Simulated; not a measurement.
# CH3Cl2Ga at 4 levels of theory: results, times and hardware

CH3Cl2Ga has 7 atoms, and is taken here as neutral and with spin multiplicity 1. A run at the CCSD(T)/def2-SVP level (97 basis functions) needed 10 s, on 1 thread of an Intel Xeon at 2.7 GHz. Every run below took under a minute.

Neighbour distances include: Ga–Cl 2.16 to 2.79 Å, Ga–C 1.96 Å, C–Cl 1.84 Å, Ga–H 1.55 Å. Single points, computed with an electronic-structure code. Hardware for each run: 1 thread of an Intel Xeon at 2.7 GHz.
- PBE0 (def2-TZVPD, 210 functions; also forces): 14 s; energy −2884.65258 hartree, HOMO–LUMO gap 6.54 eV, dipole 2.68 D
- MP2 (def2-TZVPP, 205 functions; 20 frozen orbitals): 9.0 s; energy −2882.73053 hartree, correlation energy −0.77611 hartree
- CCSD(T) (def2-SVP, 97 functions; 20 frozen orbitals): 10 s; energy −2882.01229 hartree, correlation energy −0.66685 hartree

No ratio to PBE0/def2-TZVPD is drawn for MP2/def2-TZVPP or CCSD(T)/def2-SVP, since the runs differ in settings.

Another geometry was used too. Neighbour distances include: Ga–Cl 2.08 to 2.42 Å, Ga–C 2.02 Å, C–Cl 1.84 Å, Ga–H 1.55 Å. Single point, computed with an electronic-structure code. Settings: def2-SVP (97 functions); no search from other starts. r²SCAN-D4 took 2.4 s on 1 thread of an Intel Xeon at 2.7 GHz. Result: energy −2884.55007 hartree, HOMO–LUMO gap 6.00 eV.

The CCSD(T)/def2-SVP run was launched with `dft run input.yaml --threads 1 --pin off --max-ram 2610MiB --events-out events.jsonl --progress --plain --runs-dir runs`.

Each time is the wall time of a single run on a shared host, where other jobs can slow it. The times of the program are those of a development build of December 2026. Unless noted, its times include a search for a lower state from other starts. Results belong to these settings; their convergence is not shown here.
